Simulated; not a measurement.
# The cost of calculations on CH3ClIn

CH3ClIn has 6 atoms, and is taken here as neutral and with spin multiplicity 2. A run at the CCSD(T)/def2-SVP level (73 basis functions) needed 22 s, on 1 thread of an Arm Neoverse N1.

Neighbour distances: In–Cl 2.43 Å, In–C 2.29 Å, C–H 1.10 Å. Single points, computed with an electronic-structure code. Settings: def2-SVP (73 functions); unrestricted; core potential. Each run used 1 thread of an Arm Neoverse N1.

| Method | Energy (hartree) | Correlation energy (hartree) | Wall time | Notes |
| --- | --- | --- | --- | --- |
| PBE | −689.84724 | – | 4.5 s |  |
| SVWN5 | −687.90560 | – | 2.1 s |  |
| r²SCAN | −690.11114 | – | 11 s |  |
| HF | −688.18549 | – | 2.5 s |  |
| B3LYP | −690.17839 | – | 6.6 s |  |
| PBE0-D4 | −689.89594 | – | 6.9 s |  |
| ωB97M-V | −689.98675 | – | 32 s |  |
| B2PLYP | −689.61823 | – | 7.5 s | 10 frozen orbitals |
| MP2 | −688.52726 | −0.34177 | 2.3 s | 10 frozen orbitals |
| CCSD(T) | −688.57625 | −0.39076 | 22 s | 10 frozen orbitals |

No ratio to PBE is drawn for the higher levels, because of different settings or searches for a lower state. MP2 gives 87 % of the correlation energy of CCSD(T).

The CCSD(T) run was launched with `dft run input.yaml --threads 1 --pin off --max-ram 3480MiB --events-out events.jsonl --progress --plain --runs-dir runs`.

Times are wall-clock times, each measured once on a shared host, where other jobs can slow it. The program was a development build of December 2026, and later builds may differ in speed. Unless noted, its times include a search for a lower state from other starts. Results belong to these settings; their convergence is not shown here.
